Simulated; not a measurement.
# What BLYP and CCSD(T) cost for C2H6SeSi

C2H6SeSi (SMILES [SiH3]C1C[Se]1) has 10 atoms, and is taken here as neutral and with spin multiplicity 1. A run at the CCSD(T)/def2-TZVPP level (236 basis functions) took 1.9 min, on 4 threads of an Intel Xeon Platinum 8375C (Ice Lake). Every run below took under five minutes.

Neighbour distances include: C–Se 1.96 to 1.98 Å, Si–C 1.87 Å, C–C 1.47 Å, Si–H 1.48 to 1.49 Å. Single points, computed with an electronic-structure code. Hardware for each run: 4 threads of an Intel Xeon Platinum 8375C (Ice Lake).

| Method | Basis | Energy (hartree) | Correlation energy (hartree) | HOMO–LUMO gap (eV) | Dipole (D) | Wall time | Notes |
| --- | --- | --- | --- | --- | --- | --- | --- |
| BLYP-D4 | def2-TZVPP (236 functions) | −2770.88440 | – | 3.68 | – | 2.6 s |  |
| revPBE-D4 | def2-TZVPP (236 functions) | −2770.62471 | – | 3.75 | – | 2.7 s |  |
| B97M-V | def2-TZVPP (236 functions) | −2770.37152 | – | 4.25 | – | 10 s |  |
| r²SCAN-D4 | def2-TZVPP (236 functions) | −2770.79523 | – | 4.14 | 1.68 | 5.0 s | also forces |
| BHLYP-D4 | def2-TZVPP (236 functions) | −2770.82570 | – | 7.73 | – | 4.2 s |  |
| HSE06-D4 | def2-TZVPP (236 functions) | −2770.37486 | – | 5.00 | – | 5.5 s |  |
| PBE0-D4 | def2-TZVPP (236 functions) | −2770.38394 | – | 5.77 | – | 4.1 s |  |
| PBE-QIDH | def2-TZVPP (236 functions) | −2769.96470 | – | – | – | 8.5 s | 16 frozen orbitals |
| MP2 | def2-QZVPP (453 functions) | −2769.15056 | −1.07372 | – | – | 33 s | 16 frozen orbitals |
| RPA@PBE | def2-TZVPP (236 functions) | −2769.18326 | −1.21969 | – | – | 6.5 s | 16 frozen orbitals |
| CCSD(T) | def2-TZVPP (236 functions) | −2768.82589 | −0.80901 | – | – | 1.9 min | 16 frozen orbitals |

At the same numerical settings on the same kind of machine, PBE-QIDH/def2-TZVPP took about 3.3 times as long as BLYP-D4/def2-TZVPP, RPA@PBE/def2-TZVPP about 2.5 times and CCSD(T)/def2-TZVPP about 44 times. No ratio to BLYP-D4/def2-TZVPP is drawn for r²SCAN-D4/def2-TZVPP or MP2/def2-QZVPP, since the runs differ in settings.

Times are wall-clock times, each measured once on a host shared with other jobs, which makes it rough. The program was a development build of December 2026, and later builds may differ in speed. Unless noted, its times include a search for a lower state from other starts. The results hold for the settings shown, and need not be converged.
